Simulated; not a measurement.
The cost of calculations on C6H5F3Zr

C6H5F3Zr has 15 atoms, and is taken here with a charge of +1 and with spin multiplicity 2. A run at the MP2/def2-QZVPP level (744 basis functions) finished in 67 s, on one NVIDIA H100 GPU and 4 threads of an AMD EPYC 7R13 (Zen 3).

Neighbour distances: Zr–F 1.90 Å, Zr–C 2.20 Å, C–C 1.39 to 1.40 Å, C–H 1.08 to 1.09 Å. Single points, run with an electronic-structure code. Settings: unrestricted; core potential. Each one ran with one NVIDIA H100 GPU and 4 threads of an AMD EPYC 7R13 (Zen 3).

Method     Basis                       Energy (hartree)  Correlation energy (hartree)  Wall time  Notes
PBE-D4     def2-TZVPP (405 functions)  −577.82231        –                             26 s
r²SCAN-D4  def2-TZVPP (405 functions)  −578.14893        –                             21 s
B3LYP-D4   def2-TZVPP (405 functions)  −578.41867        –                             21 s
PBE0-D4    def2-TZVPP (405 functions)  −577.80323        –                             12 s
ωB97M-V    def2-TZVPP (405 functions)  −578.12466        –                             42 s
B2PLYP     def2-TZVPP (405 functions)  −577.92859        –                             17 s       9 frozen orbitals
MP2        def2-TZVPP (405 functions)  −577.12197        −1.96910                      38 s       9 frozen orbitals
MP2        def2-QZVPP (744 functions)  −577.33079        −2.14980                      67 s       9 frozen orbitals

No ratio to PBE-D4/def2-TZVPP is drawn for the higher levels, because of different settings or searches for a lower state.

The MP2/def2-QZVPP run was launched with:
    dft run in.yaml --threads 4 --pin off --events-out ev --progress --plain --max-ram 66560MiB --backend cuda --devices 0, --max-vram 37GiB

Each time is the wall time of a single run on a shared host, where other jobs can slow it. Other jobs may have used the GPU too. The times of the program are those of a development build of December 2026. Unless noted, its times include a search for a lower state from other starts. The results hold for the settings shown, and need not be converged.
